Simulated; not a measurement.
# Timings for AlHBrCl2F: BHLYP and B3LYP

AlHBrCl2F has 6 atoms, and is taken here as neutral and with spin multiplicity 1. A geometry optimisation at the B3LYP-D4/def2-SVP level (105 basis functions) finished in 37 s, on 2 threads of an Arm Neoverse V1.

Neighbour distances at the start: Al–Br 2.36 Å, Al–Cl 2.06 Å, Al–F 1.64 Å, Cl–H 1.33 Å. No bond of normal length joins AlBrClF and HCl, which come within 2.75 Å. Geometry optimisation, run with an electronic-structure code. Settings: def2-SVP (105 functions). BHLYP-D4 took 44 s on 2 threads of an Arm Neoverse V2. Result: energy −3836.87130 hartree, dipole 3.70 D.

Neighbour distances at the start: Al–Br 2.37 Å, Al–Cl 2.08 Å, Al–F 1.65 Å, Cl–H 1.34 Å. No bond of normal length joins AlBrClF and HCl, which come within 2.75 Å. Geometry optimisation, computed with an electronic-structure code. Settings: def2-SVP (105 functions). B3LYP-D4 took 37 s on 2 threads of an Arm Neoverse V1. Result: energy −3836.98495 hartree, dipole 3.47 D.

The B3LYP-D4 run was launched with `dft run input.yaml --threads 2 --pin off --max-ram 3072MiB --backend cpu --events-out ev --progress --plain --runs-dir out`.

Each time is the wall time of a single run on a host shared with other jobs, which makes it rough. The program was a development build of December 2026, and later builds may differ in speed. Unless noted, its times include a search for a lower state from other starts. The results hold for the settings shown, and need not be converged.
